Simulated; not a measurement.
# The cost of calculations on C6H3O5SW

C6H3O5SW has 16 atoms, and is taken here as neutral and with spin multiplicity 2. A run at the PBE0-D4/def2-SVP level (219 basis functions) needed 14 s, on 4 threads of an Arm Neoverse V2. Every run below took under a minute.

Neighbour distances include: W–S 2.62 Å, W–C 1.99 to 2.06 Å, C–S 1.83 Å, C–O 1.16 to 1.17 Å. Single points, computed with an electronic-structure code. Settings: def2-SVP (219 functions); unrestricted; no search from other starts; core potential. Hardware for each run: 4 threads of an Arm Neoverse V2.
- PBE-D4 (started from an earlier run): 9.0 s; energy −1070.65099 hartree
- r²SCAN-D4 (started from an earlier run): 21 s; energy −1071.09853 hartree
- PBE0-D4: 14 s; energy −1070.57935 hartree

No ratio to PBE-D4 is drawn for r²SCAN-D4 or PBE0-D4, because of different settings or a start from an earlier run.

The PBE0-D4 run was launched with `dft run in.yaml --threads 4 --pin off --events-out ev --progress --plain --max-ram 6963MiB`.

Times are wall-clock times, each measured once on a shared host, where other jobs can slow it. The times of the program are those of a development build of December 2026. Results belong to these settings; their convergence is not shown here.
